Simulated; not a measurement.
# What PBEsol and HSE06 cost for Be25O25

The system is a slab of composition Be25O25. A run at the HSE06 level (50 atoms, 1×1×1 k mesh) took 3.5 min, on 7 threads of an Arm Neoverse V2. Every run below took under five minutes.

Cell: 50 atoms, edges of 13.334, 13.334 and 15.000 Å, angles of 90°, 90° and 120°. Single points with forces, populations and analysis of states, computed with an electronic-structure code. Settings: a 1×1×1 k mesh; no spin polarisation. Each run used 7 threads of an Arm Neoverse V2.

| Method | Basis | Gap (eV) | Wall time | Notes |
| --- | --- | --- | --- | --- |
| PBEsol | PAW, 420 eV | 5.59 | 9.5 s | also stress |
| r²SCAN | PAW, 500 eV | 6.20 | 21 s |  |
| HSE06 | PAW, 420 eV | 6.93 | 3.5 min |  |

No ratio to PBEsol is drawn for r²SCAN or HSE06, since the runs differ in settings. The gap is 1.34 eV wider with HSE06 than with PBEsol.

The HSE06 run was launched with `dft run in.yaml --threads 7 --pin off --max-ram 13300MiB --runs-dir r --events-out ev --progress --plain`.

Each time is the wall time of a single run on a host shared with other jobs, which makes it rough. The program was a development build of December 2026, and later builds may differ in speed. Gaps lie between the cell's highest filled and lowest empty level on the k mesh. The results hold for the settings shown, and need not be converged.
